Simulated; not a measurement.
# C5H3BFN: results and run times by method

C5H3BFN (SMILES N#CC1=C(F)C=CB1) has 11 atoms, and is taken here as neutral and with spin multiplicity 1. A run at the r²SCAN-D4/def2-SVP level (127 basis functions) took 2.9 s, on 2 threads of an Arm Neoverse V2. Every run below took under ten seconds.

Neighbour distances include: C–F 1.33 Å, C–N 1.15 Å, C–C 1.34 to 1.48 Å, B–C 1.58 Å. Single points, run with an electronic-structure code. Each run used 2 threads of an Arm Neoverse V2.

| Method | Basis | Energy (hartree) | HOMO–LUMO gap (eV) | Wall time | Notes |
| --- | --- | --- | --- | --- | --- |
| r²SCAN-D4 | def2-SVP (127 functions) | −371.21937 | 1.80 | 2.9 s | no search from other starts |
| HF | STO-3G (43 functions) | −364.84019 | – | 0.26 s |  |

No cost ratio is given, since the runs differ in settings.

The r²SCAN-D4/def2-SVP run was launched with `dft run input.yaml --threads 2 --pin off --max-ram 5220MiB --events-out events.jsonl --progress --plain --runs-dir runs`.

Each time is the wall time of a single run on a shared host, where other jobs can slow it. The program was a development build of December 2026, and later builds may differ in speed. Unless noted, its times include a search for a lower state from other starts. Results belong to these settings; their convergence is not shown here.
